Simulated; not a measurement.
# RhCl3 at 2 levels of theory: results, times and hardware

The system is a crystal of composition RhCl3. A relaxation of cell and atoms at the r²SCAN+rVV10 level (4 atoms, 10×10×10 k mesh) needed 3.7 min, on 2 threads of an Intel Xeon at 2.5 GHz (Skylake/Cascade Lake).

Starting cell: 4 atoms, space group I4/mmm, edges of 7.094 Å, angles of 151.4°, 151.4° and 40.9°, 20.38 Å³ per atom. Relaxation of cell and atoms, run with an electronic-structure code. Settings: plane waves to 500 eV with PAW; a 10×10×10 k mesh; no spin polarisation. r²SCAN+rVV10 took 3.7 min on 2 threads of an Intel Xeon at 2.5 GHz (Skylake/Cascade Lake). Result: relaxed volume 19.66 Å³/atom, no gap.

Starting cell: 4 atoms, space group I4/mmm, edges of 5.752 Å, angles of 135.6°, 135.6° and 64.5°, 22.93 Å³ per atom. Relaxation of cell and atoms, run with an electronic-structure code. Settings: plane waves to 420 eV with PAW; an 8×8×8 k mesh; no spin polarisation. PBEsol took 2.9 min on 2 threads of an Intel Xeon at 2.5 GHz (Skylake/Cascade Lake). Result: relaxed volume 20.38 Å³/atom, no gap.

The r²SCAN+rVV10 run was launched with `dft run input.yaml --threads 2 --pin off --max-ram 2211MiB --backend cpu --events-out ev --progress --plain --runs-dir out`.

Each time is the wall time of a single run on a host shared with other jobs, which makes it rough. The program was a development build of December 2026, and later builds may differ in speed. Results belong to these settings; their convergence is not shown here.
